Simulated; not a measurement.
# What PBE and PBE0 cost for Tl2F

Tl2F has 3 atoms, and is taken here with a charge of −1 and with spin multiplicity 3, which need not be its ground state. A run at the PBE0-D4/def2-TZVPD level (152 basis functions) took 3.1 s, on 4 threads of an Arm Neoverse V2. Every run below took under ten seconds.

Neighbour distances: Tl–Tl 3.36 Å, Tl–F 2.32 Å. Single points, run with an electronic-structure code. Settings: def2-TZVPD (152 functions); unrestricted; no search from other starts; core potential. Each one ran with 4 threads of an Arm Neoverse V2.

| Method | Energy (hartree) | Wall time | Notes |
| --- | --- | --- | --- |
| PBE-D4 | −445.01008 | 1.9 s | started from an earlier run |
| r²SCAN-D4 | −445.14630 | 4.9 s | started from an earlier run |
| PBE0-D4 | −444.92325 | 3.1 s |  |

No ratio to PBE-D4 is drawn for r²SCAN-D4 or PBE0-D4, because of different settings or a start from an earlier run. The highest filled level lies above zero in at least one run, where the extra charge is then held only by the finite basis.

The PBE0-D4 run was launched with `dft run in.yaml --threads 4 --pin off --events-out ev --progress --plain --max-ram 3916MiB`.

Times are wall-clock times, each measured once on a shared host, where other jobs can slow it. The times of the program are those of a development build of December 2026. Results belong to these settings; their convergence is not shown here.
